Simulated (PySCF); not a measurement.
# The cost of calculations on Ge2SiH8S

Ge2SiH8S (SMILES [SiH3][GeH2][GeH2][SH]) has 12 atoms, and is taken here as neutral and with spin multiplicity 1. A TDDFT calculation at the PBE0/def2-SVPD level (191 basis functions) took 26 s in PySCF, on 1 thread of an Arm Neoverse V1.

Neighbour distances include: Ge–Ge 2.41 Å, Ge–S 2.21 Å, Ge–Si 2.35 Å, Ge–H 1.52 to 1.53 Å. TDDFT calculations with polarisability, computed with PySCF 2.14.0 (with in-house routines). Settings: density fitting. Hardware for each run: 1 thread of an Arm Neoverse V1.

| Method | Basis | Lowest singlet excitation (eV) | HOMO–LUMO gap (eV) | Wall time | Notes |
| --- | --- | --- | --- | --- | --- |
| PBE0 | def2-SVPD (191 functions) | 4.99 | 6.20 | 26 s | 6 singlets and 2 triplets |
| ωB97X | ANO-RCC-VDZP (130 functions) | 5.53 | 10.56 | 24 s | 6 singlets |

No cost ratio is given, since the runs differ in settings.

Each time is the wall time of a single run on a host shared with other jobs, which makes it rough. The results hold for the settings shown, and need not be converged.
